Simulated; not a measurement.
# The cost of calculations on C8H5Cl

C8H5Cl (SMILES C#Cc1cccc(Cl)c1) has 14 atoms, and is taken here as neutral and with spin multiplicity 1. A run at the CCSD(T)/def2-SVP level (155 basis functions) needed 42 s, on 4 threads of an Arm Neoverse V1. Every run below took under a minute.

Neighbour distances: C–Cl 1.73 Å, C–C 1.21 to 1.43 Å, C–H 1.07 to 1.09 Å. Single points, computed with an electronic-structure code. Hardware for each run: 4 threads of an Arm Neoverse V1.

| Method | Basis | Energy (hartree) | Correlation energy (hartree) | HOMO–LUMO gap (eV) | Dipole (D) | Wall time | Notes |
| --- | --- | --- | --- | --- | --- | --- | --- |
| PBE0 | def2-SVPD (227 functions) | −767.12589 | – | 5.70 | 1.52 | 7.5 s | also forces |
| MP2 | def2-TZVPP (360 functions) | −766.83558 | −1.42377 | – | – | 14 s | 13 frozen orbitals |
| CCSD(T) | def2-SVP (155 functions) | −766.17512 | −1.25687 | – | – | 42 s | 13 frozen orbitals |

No ratio to PBE0/def2-SVPD is drawn for MP2/def2-TZVPP or CCSD(T)/def2-SVP, since the runs differ in settings.

Another geometry was used too. Neighbour distances: C–Cl 1.73 Å, C–C 1.20 to 1.42 Å, C–H 1.05 to 1.08 Å. Single point, computed with an electronic-structure code. Settings: def2-SVP (155 functions); no search from other starts. r²SCAN-D4 took 1.9 s on 4 threads of an Arm Neoverse V1. Result: energy −767.41363 hartree.

The CCSD(T)/def2-SVP run was launched with `dft run input.yaml --threads 4 --pin off --max-ram 7830MiB --events-out events.jsonl --progress --plain --runs-dir runs`.

Each time is the wall time of a single run on a shared host, where other jobs can slow it. The program was a development build of December 2026, and later builds may differ in speed. Unless noted, its times include a search for a lower state from other starts. Results belong to these settings; their convergence is not shown here.
